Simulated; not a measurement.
# How long does r²SCAN take for NbVTe4?

The system is a crystal of composition NbVTe4. A run at the r²SCAN level (6 atoms, 6×8×4 k mesh) finished in 2.4 min, on 1 thread of an AMD EPYC 9R45 (Zen 5). Every run below took under five minutes.

Cell: 6 atoms, space group P2/m, edges of 6.354, 3.660 and 7.367 Å, angles of 90°, 90.2° and 90°, 28.55 Å³ per atom. Single points with forces, stress and populations, run with an electronic-structure code. Settings: a 6×8×4 k mesh; spin-polarised. Hardware for each run: 1 thread of an AMD EPYC 9R45 (Zen 5).

| Method | Basis | Gap (eV) | Pressure (GPa) | Largest force (eV/Å) | Net moment (μB) | Wall time | Notes |
| --- | --- | --- | --- | --- | --- | --- | --- |
| PBE | PAW, 420 eV | none | 0.0 | 0.001 | 1.42 | 2.9 min | also bands on a path, DOS, Bader charges and fields on a grid |
| r²SCAN | PAW, 500 eV | none | 0.4 | 0.139 | 1.83 | 2.4 min |  |

No cost ratio is given, since the runs differ in settings.

The r²SCAN run was launched with `dft run input.yaml --threads 1 --pin off --max-ram 2560MiB --backend cpu --events-out ev --progress --plain --runs-dir out`.

Times are wall-clock times, each measured once on a shared host, where other jobs can slow it. The times of the program are those of a development build of December 2026. With spin, its times can include a search for a lower state. Some runs may not have reached the lowest state. The results hold for the settings shown, and need not be converged.
